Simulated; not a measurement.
# How long does CCSD(T) take for CH5AlSi?

CH5AlSi has 8 atoms, and is taken here as neutral and with spin multiplicity 1. A run at the CCSD(T)/def2-TZVPP level (185 basis functions) needed 20 s, on 2 threads of an Arm Neoverse V2. Every run below took under a minute.

Neighbour distances: Al–Si 2.50 Å, Si–C 1.91 Å, Al–H 1.60 Å, C–H 1.09 to 1.10 Å. Single points, computed with an electronic-structure code. Settings: def2-TZVPP (185 functions). Hardware for each run: 2 threads of an Arm Neoverse V2.

| Method | Energy (hartree) | Correlation energy (hartree) | HOMO–LUMO gap (eV) | Wall time | Notes |
| --- | --- | --- | --- | --- | --- |
| PBE-D4 | −572.63695 | – | – | 1.6 s |  |
| r²SCAN-D4 | −572.89384 | – | – | 2.8 s |  |
| B3LYP-D4 | −573.04062 | – | – | 1.8 s |  |
| PBE0-D4 | −572.69402 | – | 2.80 | 1.9 s |  |
| ωB97M-V | −572.90942 | – | – | 7.0 s |  |
| CCSD(T) | −572.00326 | −0.42442 | – | 20 s | 11 frozen orbitals |

At the same numerical settings on the same kind of machine, r²SCAN-D4 took about 1.8 times as long as PBE-D4, ωB97M-V about 4.5 times and CCSD(T) about 13 times.

The CCSD(T) run was launched with `dft run in.yaml --threads 2 --pin off --events-out ev --progress --plain --max-ram 4352MiB`.

Each time is the wall time of a single run on a shared host, where other jobs can slow it. The program was a development build of December 2026, and later builds may differ in speed. Unless noted, its times include a search for a lower state from other starts. Results belong to these settings; their convergence is not shown here.
